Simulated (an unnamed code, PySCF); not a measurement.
# The cost of calculations on Br3

Br3 has 3 atoms, and is taken here with a charge of −1 and with spin multiplicity 1. An NMR calculation at the PBE0/aug-pcSseg-2 level (237 basis functions) finished in 47 s in PySCF, on 1 thread of an Intel Xeon Platinum 8375C (Ice Lake).

Neighbour distances: Br–Br 2.57 Å. NMR calculation with field gradients and a triplet excitation, computed with PySCF 2.14.0 (with in-house routines). Settings: aug-pcSseg-2 (237 functions); density fitting. PBE0 took 47 s on 1 thread of an Intel Xeon Platinum 8375C (Ice Lake). Result: HOMO–LUMO gap 4.38 eV.

Another geometry was used too. Neighbour distances: Br–Br 2.21 to 2.63 Å. Single point with forces, run with the unnamed code. Settings: def2-SVPD (123 functions); HF. Result: energy −7716.37097 hartree.

Times are wall-clock times, each measured once on a host shared with other jobs, which makes it rough. The unnamed code was a development build of December 2026. Results belong to these settings; their convergence is not shown here.
